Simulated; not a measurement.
# C4H4BN3 at 2 levels of theory: results, times and hardware

C4H4BN3 (SMILES Bc1cc(C#N)[nH]n1) has 12 atoms, and is taken here as neutral and with spin multiplicity 1. A run at the r²SCAN-D4/def2-SVP level (132 basis functions) took 2.2 s, on 2 threads of an Intel Xeon Platinum 8375C (Ice Lake). Every run below took under ten seconds.

Neighbour distances include: N–N 1.31 Å, C–N 1.15 to 1.37 Å, C–C 1.38 to 1.42 Å, B–C 1.54 Å. Single points, computed with an electronic-structure code. Each run used 2 threads of an Intel Xeon Platinum 8375C (Ice Lake).

| Method | Basis | Energy (hartree) | HOMO–LUMO gap (eV) | Wall time | Notes |
| --- | --- | --- | --- | --- | --- |
| r²SCAN-D4 | def2-SVP (132 functions) | −343.42703 | 4.40 | 2.2 s | no search from other starts |
| HF | STO-3G (44 functions) | −337.47666 | – | 0.32 s |  |

No cost ratio is given, since the runs differ in settings.

The r²SCAN-D4/def2-SVP run was launched with `dft run input.yaml --threads 2 --pin off --max-ram 5220MiB --events-out events.jsonl --progress --plain --runs-dir runs`.

Each time is the wall time of a single run on a shared host, where other jobs can slow it. The program was a development build of December 2026, and later builds may differ in speed. Unless noted, its times include a search for a lower state from other starts. The results hold for the settings shown, and need not be converged.
